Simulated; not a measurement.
# MgCd3O2: results and run times by method

The system is a crystal of composition MgCd3O2. A run at the r²SCAN level (6 atoms, 10×10×4 k mesh) took 2.3 min, on 1 thread of an AMD EPYC (Zen 3). Every run below took under ten minutes.

Cell: 6 atoms, space group P4mm, edges of 3.046, 3.046 and 10.285 Å, angles of 90°, 15.91 Å³ per atom. Single points with forces and stress, computed with an electronic-structure code. Settings: a 10×10×4 k mesh; no spin polarisation. Hardware for each run: 1 thread of an AMD EPYC (Zen 3).

| Method | Basis | Gap (eV) | Pressure (GPa) | Largest force (eV/Å) | Wall time | Notes |
| --- | --- | --- | --- | --- | --- | --- |
| PBE | PAW, 420 eV | none | 0.0 | 0.001 | 5.0 min | also bands on a path, DOS, Bader charges, populations and fields on a grid |
| r²SCAN | PAW, 500 eV | none | −3.5 | 0.245 | 2.3 min |  |

No cost ratio is given, since the runs differ in settings.

The r²SCAN run was launched with `dft run input.yaml --threads 1 --pin off --max-ram 2560MiB --backend cpu --events-out ev --progress --plain --runs-dir out`.

Times are wall-clock times, each measured once on a shared host, where other jobs can slow it. The times of the program are those of a development build of December 2026. Results belong to these settings; their convergence is not shown here.
